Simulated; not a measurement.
# C2H5BBrCl: results and run times by method

C2H5BBrCl (SMILES BCC(Cl)Br) has 10 atoms, and is taken here as neutral and with spin multiplicity 1. A run at the CCSD(T)/def2-TZVPP level (253 basis functions) took 4.0 min, on 4 threads of an Arm Neoverse V1.

Neighbour distances include: C–Br 1.95 Å, C–Cl 1.77 Å, C–C 1.50 Å, B–C 1.56 Å. Single points, run with an electronic-structure code. Each one ran with 4 threads of an Arm Neoverse V1.

| Method | Basis | Energy (hartree) | Correlation energy (hartree) | HOMO–LUMO gap (eV) | Dipole (D) | Wall time | Notes |
| --- | --- | --- | --- | --- | --- | --- | --- |
| PBE-D4 | def2-TZVPP (253 functions) | −3137.73108 | – | 4.00 | 1.70 | 3.2 s | also forces |
| r²SCAN-D4 | def2-TZVPP (253 functions) | −3138.34146 | – | 4.70 | 1.86 | 6.5 s | also forces |
| PBE0-D4 | def2-TZVPP (253 functions) | −3137.87695 | – | 6.35 | – | 4.2 s |  |
| ωB97M-V | def2-TZVPP (253 functions) | −3138.22985 | – | 10.56 | 1.78 | 14 s | also forces |
| ωB97X-V | def2-TZVPP (253 functions) | −3138.12442 | – | 10.97 | – | 9.0 s |  |
| B2PLYP | def2-TZVPP (253 functions) | −3137.83724 | – | – | – | 7.5 s | 17 frozen orbitals |
| MP2 | def2-QZVPP (480 functions) | −3136.61642 | −1.27696 | – | – | 31 s | 17 frozen orbitals |
| CCSD(T) | def2-TZVPP (253 functions) | −3136.27052 | −0.99789 | – | – | 4.0 min | 17 frozen orbitals |

With matching settings and hardware, r²SCAN-D4/def2-TZVPP took about 2.0 times as long as PBE-D4/def2-TZVPP, and ωB97M-V/def2-TZVPP about 4.2 times. No ratio to PBE-D4/def2-TZVPP is drawn for the other higher levels, since the runs differ in settings.

The CCSD(T)/def2-TZVPP run was launched with `dft run in.yaml --threads 4 --pin off --events-out ev --progress --plain --max-ram 10444MiB`.

Each time is the wall time of a single run on a shared host, where other jobs can slow it. The times of the program are those of a development build of December 2026. Unless noted, its times include a search for a lower state from other starts. Results belong to these settings; their convergence is not shown here.
